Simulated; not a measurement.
# CrCl2 at 7 levels of theory: results, times and hardware

CrCl2 has 3 atoms, and is taken here with a charge of +1 and with spin multiplicity 4, which need not be its ground state. A run at the CCSD(T)/def2-TZVPP level (148 basis functions) finished in 3.6 min, on 2 threads of an Intel Xeon 6975P-C (Granite Rapids), building on an earlier run. Every run below took under five minutes.

Neighbour distances: Cr–Cl 2.17 Å. Single points, computed with an electronic-structure code. Settings: unrestricted; no search from other starts; started from an earlier run. Hardware for each run: 2 threads of an Intel Xeon 6975P-C (Granite Rapids).

| Method | Basis | Energy (hartree) | Correlation energy (hartree) | Wall time | Notes |
| --- | --- | --- | --- | --- | --- |
| PBE-D4 | def2-TZVP (119 functions) | −1964.06299 | – | 1.6 s |  |
| revPBE-D4 | def2-TZVP (119 functions) | −1964.40637 | – | 1.6 s |  |
| r²SCAN-D4 | def2-TZVP (119 functions) | −1964.57577 | – | 4.1 s |  |
| B3LYP-D4 | def2-TZVP (119 functions) | −1964.69992 | – | 3.8 s |  |
| CAM-B3LYP-D4 | def2-TZVP (119 functions) | −1964.70742 | – | 7.0 s |  |
| r²SCANh-D4 | def2-TZVP (119 functions) | −1964.55144 | – | 9.5 s |  |
| CCSD(T) | def2-TZVPP (148 functions) | −1962.97751 | −0.85105 | 3.6 min | 15 frozen orbitals |

No ratio to PBE-D4/def2-TZVP is drawn for the higher levels, because of different settings or a start from an earlier run. ⟨S²⟩ of the unrestricted determinant reaches 4.69, against 3.75 for a pure spin state. The T1 diagnostic reaches 0.089, so coupled cluster is less dependable here than usual.

The CCSD(T)/def2-TZVPP run was launched with `dft run in.yaml --threads 2 --pin off --events-out ev --progress --plain --max-ram 4352MiB`.

Times are wall-clock times, each measured once on a host shared with other jobs, which makes it rough. The times of the program are those of a development build of December 2026. The results hold for the settings shown, and need not be converged.
